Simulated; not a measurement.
# Timings for Ta3N4: PBE, r²SCAN and more

The system is a supercell of composition Ta3N4. A relaxation of cell and atoms at the r²SCAN level (7 atoms, 8×8×8 k mesh) took 17 s, on 4 threads of an Intel Xeon Platinum 8559C (Emerald Rapids). Every run below took under a minute.

Starting cell: 7 atoms, edges of 4.400 Å, angles of 90°, 12.17 Å³ per atom. Relaxations of cell and atoms, run with an electronic-structure code. Settings: no spin polarisation.

| Method | Basis | k mesh | Relaxed volume (Å³/atom) | Gap (eV) | Wall time | Hardware |
| --- | --- | --- | --- | --- | --- | --- |
| PBE | PAW, 420 eV | 10×10×10 | 11.33 | none | 24 s | 4 threads, Arm Neoverse V1 |
| PBEsol | PAW, 420 eV | 10×10×10 | 11.05 | none | 36 s | 4 threads, Arm Neoverse N1 |
| r²SCAN | PAW, 500 eV | 8×8×8 | 11.17 | none | 17 s | 4 threads, Intel Xeon Platinum 8559C (Emerald Rapids) |

No ratio to PBE is drawn for r²SCAN, since the runs differ in hardware and settings.

The r²SCAN run was launched with `dft run input.yaml --threads 4 --pin off --max-ram 10240MiB --backend cpu --events-out ev --progress --plain --runs-dir out`.

Each time is the wall time of a single run on a shared host, where other jobs can slow it. The program was a development build of December 2026, and later builds may differ in speed. Results belong to these settings; their convergence is not shown here.
